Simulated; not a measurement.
How long does r²SCAN take for CBClIn?

CBClIn (SMILES Cl[B][C][In]) has 4 atoms, and is taken here as neutral and with spin multiplicity 2. A run at the r²SCAN-D4/def2-SVP level (72 basis functions) took 43 s, on 1 thread of an AMD EPYC 7R43 (Zen 3).

Neighbour distances: In–C 2.24 Å, B–Cl 1.68 Å, B–C 1.38 Å. Single points, computed with an electronic-structure code. Settings: unrestricted. Each one ran with 1 thread of an AMD EPYC 7R43 (Zen 3).

Method     Basis                    Energy (hartree)  Wall time  Notes
r²SCAN-D4  def2-SVP (72 functions)  −713.02722        43 s       no search from other starts; core potential
HF         STO-3G (46 functions)    −6199.11125       14 s

No cost ratio is given, since the runs differ in settings. ⟨S²⟩ of the unrestricted determinant reaches 1.05, against 0.75 for a pure spin state.

The r²SCAN-D4/def2-SVP run was launched with:
    dft run input.yaml --threads 1 --pin off --max-ram 2610MiB --events-out events.jsonl --progress --plain --runs-dir runs

Each time is the wall time of a single run on a host shared with other jobs, which makes it rough. The program was a development build of December 2026, and later builds may differ in speed. Unless noted, its times include a search for a lower state from other starts. The results hold for the settings shown, and need not be converged.
